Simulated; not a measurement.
# C20H28B at 3 levels of theory: results, times and hardware

C20H28B has 49 atoms, and is taken here with a charge of +1 and with spin multiplicity 3, which need not be its ground state. A run at the B2PLYP/def2-TZVP level (819 basis functions) needed 36 s, on one NVIDIA H100 GPU and 2 threads of an AMD EPYC 7R13 (Zen 3), building on an earlier run. Every run below took under a minute.

Neighbour distances: C–C 1.49 to 1.60 Å, B–C 1.56 Å, C–H 1.10 to 1.13 Å, B–H 1.22 Å. Single points, computed with an electronic-structure code. Settings: def2-TZVP (819 functions); unrestricted; no search from other starts; density fitting. Each one ran with one NVIDIA H100 GPU and 2 threads of an AMD EPYC 7R13 (Zen 3).

| Method | Energy (hartree) | Wall time | Notes |
| --- | --- | --- | --- |
| PBE-D4 | −802.71332 | 29 s | started from an earlier run |
| PBE0-D4 | −802.83070 | 45 s |  |
| B2PLYP | −802.94447 | 36 s | 21 frozen orbitals; started from an earlier run |

No ratio to PBE-D4 is drawn for PBE0-D4 or B2PLYP, because of different settings or a start from an earlier run.

The B2PLYP run was launched with `dft run in.yaml --threads 2 --pin off --events-out ev --progress --plain --max-ram 32768MiB --backend cuda --devices 0, --max-vram 18GiB`.

Each time is the wall time of a single run on a host shared with other jobs, which makes it rough. Other jobs may have used the GPU too. The program was a development build of December 2026, and later builds may differ in speed. Results belong to these settings; their convergence is not shown here.
